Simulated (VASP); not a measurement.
# Timings for In2GaAs3: PBEsol, HSE06 and more

The system is an interface cell of composition In2GaAs3. A run at the HSE06 level (6 atoms, 4×4×2 k mesh) needed 42 min in VASP, with 1 MPI rank on an Intel Xeon.

Cell: 6 atoms, edges of 4.002, 4.002 and 10.629 Å, angles of 90°, 90° and 120°. Single points with forces and stress, computed with VASP 6.6.1. Settings: no spin polarisation.

| Method | Basis | k mesh | Gap (eV) | Largest force (eV/Å) | Wall time | Hardware | Notes |
| --- | --- | --- | --- | --- | --- | --- | --- |
| PBEsol | PAW (As, Ga_d, In_d), 400 eV | 6×6×3 | none | 0.008 | 60 s | 1 MPI rank, Intel Xeon |  |
| r²SCAN | PAW (As, Ga_d, In_d), 440 eV | 4×4×2 | 0.04 | 0.047 | 2.3 min | 1 MPI rank, AMD EPYC (Zen 5) |  |
| HSE06 | PAW (As, Ga_d, In_d), 400 eV | 4×4×2 | 0.41 | 0.052 | 42 min | 1 MPI rank, Intel Xeon | also fields on a grid |

No ratio to PBEsol is drawn for r²SCAN or HSE06, since the runs differ in hardware or settings. The times of r²SCAN and HSE06 include a first step with PBE, which took 27 s and 31 s.

Each step of the HSE06 run was launched with `mpirun -np 1 vasp_std > vasp.out`.

Each time is the wall time of a single run on a host shared with other jobs, which makes it rough. Gaps lie between the cell's highest filled and lowest empty level on the k mesh. The results hold for the settings shown, and need not be converged.
